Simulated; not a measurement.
# What HF and r²SCAN cost for SiSbNS

SiSbNS has 4 atoms, and is taken here as neutral and with spin multiplicity 3, which need not be its ground state. A run at the r²SCAN-D4/def2-SVP level (76 basis functions) took 4.5 s, on 1 thread of an Arm Neoverse V1. Every run below took under ten seconds.

Neighbour distances: Sb–N 1.99 Å, Si–S 2.21 Å, N–S 1.80 Å, Si–N 1.69 Å. Single points, computed with an electronic-structure code. Settings: unrestricted. Hardware for each run: 1 thread of an Arm Neoverse V1.

| Method | Basis | Energy (hartree) | Wall time | Notes |
| --- | --- | --- | --- | --- |
| r²SCAN-D4 | def2-SVP (76 functions) | −982.38916 | 4.5 s | no search from other starts; core potential |
| HF | STO-3G (50 functions) | −6983.84977 | 6.3 s |  |

No ratio is drawn from the two times, since the runs differ in settings.

The r²SCAN-D4/def2-SVP run was launched with `dft run input.yaml --threads 1 --pin off --max-ram 2610MiB --events-out events.jsonl --progress --plain --runs-dir runs`.

Each time is the wall time of a single run on a shared host, where other jobs can slow it. The times of the program are those of a development build of December 2026. Unless noted, its times include a search for a lower state from other starts. Results belong to these settings; their convergence is not shown here.
